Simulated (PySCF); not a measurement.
The cost of calculations on C3H10O2Si

C3H10O2Si (SMILES CCOCO[SiH3]) has 16 atoms, and is taken here as neutral and with spin multiplicity 1. A TDDFT calculation at the PBE0/def2-SVPD level (210 basis functions) needed 45 s in PySCF, on 1 thread of an Intel Xeon Platinum 8259CL (Cascade Lake).

Neighbour distances include: Si–O 1.64 Å, C–O 1.37 to 1.41 Å, C–C 1.53 Å, Si–H 1.46 to 1.47 Å. TDDFT calculations with polarisability, run with PySCF 2.14.0 (with in-house routines). Settings: density fitting.

Method  Basis                          Lowest singlet excitation (eV)  HOMO–LUMO gap (eV)  Wall time  Hardware                                             Notes
revPBE  6-311+G(2d,p) (230 functions)  5.61                            5.58                35 s       1 thread, Arm Neoverse V2                            3 singlets
PBE0    def2-SVPD (210 functions)      6.86                            8.11                45 s       1 thread, Intel Xeon Platinum 8259CL (Cascade Lake)  6 singlets and 2 triplets; also fields on a grid

No cost ratio is given, since the runs differ in hardware and settings.

Times are wall-clock times, each measured once on a shared host, where other jobs can slow it. Results belong to these settings; their convergence is not shown here.
